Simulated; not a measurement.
# CH5AlN: results and run times by method

CH5AlN has 8 atoms, and is taken here as neutral and with spin multiplicity 2. A run at the CCSD(T)/def2-TZVPP level (174 basis functions) needed 1.7 min, on 2 threads of an Arm Neoverse V1. Every run below took under five minutes.

Neighbour distances include: Al–N 1.80 Å, C–N 1.37 Å, Al–H 1.58 Å, N–H 1.01 Å. Single points, computed with an electronic-structure code. Settings: def2-TZVPP (174 functions); unrestricted. Each one ran with 2 threads of an Arm Neoverse V1.

| Method | Energy (hartree) | Correlation energy (hartree) | Wall time | Notes |
| --- | --- | --- | --- | --- |
| PBE-D4 | −338.04120 | – | 3.2 s |  |
| r²SCAN-D4 | −338.21992 | – | 7.0 s |  |
| B3LYP-D4 | −338.34061 | – | 3.8 s |  |
| PBE0-D4 | −338.07264 | – | 3.8 s |  |
| ωB97M-V | −338.23086 | – | 14 s |  |
| CCSD(T) | −337.66349 | −0.49723 | 1.7 min | 7 frozen orbitals |

No ratio to PBE-D4 is drawn for the higher levels, because of different settings or searches for a lower state.

The CCSD(T) run was launched with `dft run in.yaml --threads 2 --pin off --events-out ev --progress --plain --max-ram 4352MiB`.

Each time is the wall time of a single run on a shared host, where other jobs can slow it. The program was a development build of December 2026, and later builds may differ in speed. Unless noted, its times include a search for a lower state from other starts. Results belong to these settings; their convergence is not shown here.
